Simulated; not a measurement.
# Timings for CMoO: PBE, RPA@PBE and more

CMoO has 3 atoms, and is taken here as neutral and with spin multiplicity 1. A run at the RPA@PBE/def2-SVP level (59 basis functions) took 2.0 min, on 1 thread of an Intel Xeon at 2.5 GHz. Every run below took under five minutes.

Neighbour distances: Mo–C 1.85 Å, C–O 1.18 Å. Single points, computed with an electronic-structure code. Settings: def2-SVP (59 functions); unrestricted; core potential. Each run used 1 thread of an Intel Xeon at 2.5 GHz.

| Method | Energy (hartree) | Correlation energy (hartree) | Dipole (D) | Wall time | Notes |
| --- | --- | --- | --- | --- | --- |
| PBE | −181.21342 | – | – | 87 s |  |
| r²SCAN | −181.27891 | – | 4.28 | 1.7 min | also forces |
| HF | −180.04538 | – | – | 53 s |  |
| B3LYP | −181.32466 | – | – | 1.8 min |  |
| r²SCAN0 | −181.20556 | – | – | 63 s |  |
| r²SCANh | −181.24906 | – | – | 2.7 min |  |
| B2PLYP | −181.01008 | – | – | 2.1 min | 6 frozen orbitals |
| RPA@PBE | −180.67739 | −0.68080 | – | 2.0 min | 6 frozen orbitals |

No ratio to PBE is drawn for the higher levels, because of different settings or searches for a lower state. ⟨S²⟩ of the unrestricted determinant reaches 2.25, against 0.00 for a pure spin state.

The RPA@PBE run was launched with `dft run in.yaml --threads 1 --pin off --events-out ev --progress --plain --max-ram 2393MiB`.

Times are wall-clock times, each measured once on a host shared with other jobs, which makes it rough. The times of the program are those of a development build of December 2026. Unless noted, its times include a search for a lower state from other starts. The results hold for the settings shown, and need not be converged.
